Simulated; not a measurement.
# How long does B3LYP take for C2H6NSi?

C2H6NSi (SMILES C#[Si]C[NH3+]) has 10 atoms, and is taken here with a charge of +1 and with spin multiplicity 1. A geometry optimisation at the B3LYP/6-31G* level (76 basis functions) finished in 30 s, on 1 thread of an Arm Neoverse V1. Every run below took under a minute.

Neighbour distances at the start: Si–C 1.70 to 1.93 Å, C–N 1.49 Å, N–H 1.03 Å, C–H 1.07 to 1.09 Å. Geometry optimisations, computed with an electronic-structure code. Settings: 6-31G* (76 functions). Each one ran with 1 thread of an Arm Neoverse V1.
- B3LYP: 30 s; energy −423.66731 hartree
- BHLYP: 28 s; energy −423.55168 hartree

No ratio is drawn from the two times, because of possibly different numbers of steps.

The B3LYP run was launched with `dft run input.yaml --threads 1 --pin off --max-ram 2048MiB --backend cpu --events-out ev --progress --plain --runs-dir out`.

Times are wall-clock times, each measured once on a host shared with other jobs, which makes it rough. The times of the program are those of a development build of December 2026. Unless noted, its times include a search for a lower state from other starts. The results hold for the settings shown, and need not be converged.
